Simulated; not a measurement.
# GaH4OBr: results and run times by method

GaH4OBr has 7 atoms, and is taken here as neutral and with spin multiplicity 1. A geometry optimisation at the B3LYP-D4/def2-SVP level (98 basis functions) finished in 22 s, on 2 threads of an Arm Neoverse V2. Every run below took under a minute.

Neighbour distances at the start: Ga–Br 2.40 Å, Ga–H 1.56 Å, O–H 0.97 Å. No bond of normal length joins GaH2Br and H2O, which come within 2.81 Å. Geometry optimisation, run with an electronic-structure code. Settings: def2-SVP (98 functions). B3LYP-D4 took 22 s on 2 threads of an Arm Neoverse V2. Result: energy −4576.16899 hartree, dipole 3.92 D.

Neighbour distances at the start: Ga–Br 2.40 Å, Ga–H 1.55 Å, O–H 0.97 to 0.99 Å. No bond of normal length joins GaH2Br and H2O, which come within 2.75 Å. Geometry optimisation, run with an electronic-structure code. Settings: def2-SVP (98 functions). r²SCAN-D4 took 8.3 s on 4 threads of an Intel Xeon Platinum 8581C (Emerald Rapids). Result: energy −4576.03100 hartree, dipole 3.92 D.

The B3LYP-D4 run was launched with `dft run input.yaml --threads 2 --pin off --max-ram 3072MiB --backend cpu --events-out ev --progress --plain --runs-dir out`.

Each time is the wall time of a single run on a host shared with other jobs, which makes it rough. The program was a development build of December 2026, and later builds may differ in speed. Unless noted, its times include a search for a lower state from other starts. The results hold for the settings shown, and need not be converged.
